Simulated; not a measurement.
# Timings for C2H3BrCuF: HF and r²SCAN

C2H3BrCuF has 8 atoms, and is taken here as neutral and with spin multiplicity 1. A run at the r²SCAN-D4/def2-SVP level (120 basis functions) took 4.5 s, on 2 threads of an Arm Neoverse V1.

Neighbour distances include: C–Br 2.10 Å, Cu–C 1.90 Å, C–F 1.34 Å, C–C 1.44 Å. Single points, run with an electronic-structure code. Hardware for each run: 2 threads of an Arm Neoverse V1.
- r²SCAN-D4 (def2-SVP, 120 functions; no search from other starts): 4.5 s; energy −4391.63282 hartree
- HF (STO-3G, 54 functions): 3.0 s; energy −4339.47758 hartree

No cost ratio is given, since the runs differ in settings.

The r²SCAN-D4/def2-SVP run was launched with `dft run input.yaml --threads 2 --pin off --max-ram 4350MiB --events-out events.jsonl --progress --plain --runs-dir runs`.

Each time is the wall time of a single run on a host shared with other jobs, which makes it rough. The times of the program are those of a development build of December 2026. Unless noted, its times include a search for a lower state from other starts. The results hold for the settings shown, and need not be converged.
